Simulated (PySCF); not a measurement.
# Timings for C2H2O: HF, CCSD(T) and more

C2H2O (SMILES [CH]=[C-][O-].[H+]) has 5 atoms, and is taken here with a charge of −1 and with spin multiplicity 2. A run at the CCSD(T)/ma-def2-TZVP level (117 basis functions) needed 5.6 min in PySCF, on 1 thread of an Arm Neoverse V2. Every run below took under ten minutes.

Neighbour distances: C–O 1.23 Å, C–C 1.25 Å, C–H 1.07 Å. No bond of normal length joins C2HO and H, which come within 2.00 Å. Single points, run with PySCF 2.14.0 (with in-house routines). Settings: ma-def2-TZVP (117 functions); unrestricted. Each run used 1 thread of an Arm Neoverse V2.

| Method | Energy (hartree) | Correlation energy (hartree) | Wall time | Notes |
| --- | --- | --- | --- | --- |
| HF | −151.67842 | – | 0.69 s | density fitting |
| PBE0-D3(BJ) | −152.39797 | – | 2.9 s | density fitting |
| MP2 | −152.23276 | −0.55424 | 4.4 s | 3 frozen orbitals |
| CCSD(T) | −152.26233 | −0.58381 | 5.6 min | 3 frozen orbitals |

On like hardware and at like settings, CCSD(T) took about 76 times as long as MP2. MP2 gives 95 % of the correlation energy of CCSD(T).

Times are wall-clock times, each measured once on a shared host, where other jobs can slow it. Results belong to these settings; their convergence is not shown here.
